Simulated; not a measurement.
# CoAuO2 at 2 levels of theory: results, times and hardware

The system is a crystal of composition CoAuO2. A relaxation of cell and atoms at the r²SCAN level (8 atoms, 12×12×4 k mesh) took 3.4 min, on 1 thread of an Arm Neoverse V1. Every run below took under five minutes.

Starting cell: 8 atoms, space group P6_3/mmc, edges of 2.885, 2.885 and 12.173 Å, angles of 90°, 90° and 120°, 10.96 Å³ per atom. Relaxations of cell and atoms, computed with an electronic-structure code. Settings: no spin polarisation. Hardware for each run: 1 thread of an Arm Neoverse V1.

| Method | Basis | k mesh | Relaxed volume (Å³/atom) | Gap (eV) | Wall time |
| --- | --- | --- | --- | --- | --- |
| PBE | PAW, 420 eV | 6×6×2 | 11.28 | 0.20 | 26 s |
| r²SCAN | PAW, 500 eV | 12×12×4 | 10.95 | 0.62 | 3.4 min |

No ratio is drawn from the two times, since the runs differ in settings.

The r²SCAN run was launched with `dft run input.yaml --threads 1 --pin off --max-ram 3072MiB --backend cpu --events-out ev --progress --plain --runs-dir out`.

Times are wall-clock times, each measured once on a shared host, where other jobs can slow it. The program was a development build of December 2026, and later builds may differ in speed. Gaps are read on the k mesh, which can miss the band edges. The results hold for the settings shown, and need not be converged.
